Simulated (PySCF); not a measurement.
# How long does PBE0 take for C2H11AlS2Si?

C2H11AlS2Si (SMILES C[S+](C)[AlH2-][S][SiH3]) has 17 atoms, and is taken here as neutral and with spin multiplicity 1. An NMR calculation at the PBE0/pcSseg-1 level (185 basis functions) took 35 s in PySCF, on 1 thread of an Arm Neoverse V2. Every run below took under five minutes.

Neighbour distances include: Si–S 2.13 Å, Al–S 2.22 to 2.45 Å, C–S 1.81 to 1.82 Å, Si–H 1.45 to 1.46 Å. NMR calculations, computed with PySCF 2.14.0 (with in-house routines). Settings: density fitting. Hardware for each run: 1 thread of an Arm Neoverse V2.
- revPBE (def2-SVPD, 230 functions; also field gradients and a triplet excitation): 76 s; mean C shielding 167.1 ppm, mean H shielding 28.24 ppm, HOMO–LUMO gap 4.46 eV
- PBE0 (pcSseg-1, 185 functions; also field gradients and fields on a grid): 35 s; mean C shielding 163.4 ppm, mean H shielding 28.32 ppm, HOMO–LUMO gap 6.68 eV
- mPW1PW91 (pcSseg-1, 185 functions; continuum solvent, methanol): 25 s; mean C shielding 162.5 ppm, mean H shielding 28.36 ppm, HOMO–LUMO gap 7.15 eV

No ratio to revPBE/def2-SVPD is drawn for PBE0/pcSseg-1 or mPW1PW91/pcSseg-1, since the runs differ in settings.

Each time is the wall time of a single run on a shared host, where other jobs can slow it. Results belong to these settings; their convergence is not shown here.
